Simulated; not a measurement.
How long does r²SCAN take for CH3AlGeSi?

CH3AlGeSi has 7 atoms, and is taken here as neutral and with spin multiplicity 1. A run at the r²SCAN-D4/def2-SVP level (97 basis functions) finished in 5.1 s, on 1 thread of an Intel Xeon at 2.5 GHz (Skylake/Cascade Lake).

Neighbour distances include: Al–Ge 2.85 Å, Ge–C 1.85 Å, Si–C 1.77 Å, Al–C 2.07 Å. Single points, computed with an electronic-structure code. Each run used 1 thread of an Intel Xeon at 2.5 GHz (Skylake/Cascade Lake).

Method     Basis                    Energy (hartree)  HOMO–LUMO gap (eV)  Wall time  Notes
r²SCAN-D4  def2-SVP (97 functions)  −2648.19505       2.43                5.1 s      no search from other starts
HF         STO-3G (44 functions)    −2615.33921       –                   1.1 s

No ratio is drawn from the two times, since the runs differ in settings.

The r²SCAN-D4/def2-SVP run was launched with:
    dft run input.yaml --threads 1 --pin off --max-ram 2610MiB --events-out events.jsonl --progress --plain --runs-dir runs

Times are wall-clock times, each measured once on a host shared with other jobs, which makes it rough. The times of the program are those of a development build of December 2026. Unless noted, its times include a search for a lower state from other starts. Results belong to these settings; their convergence is not shown here.
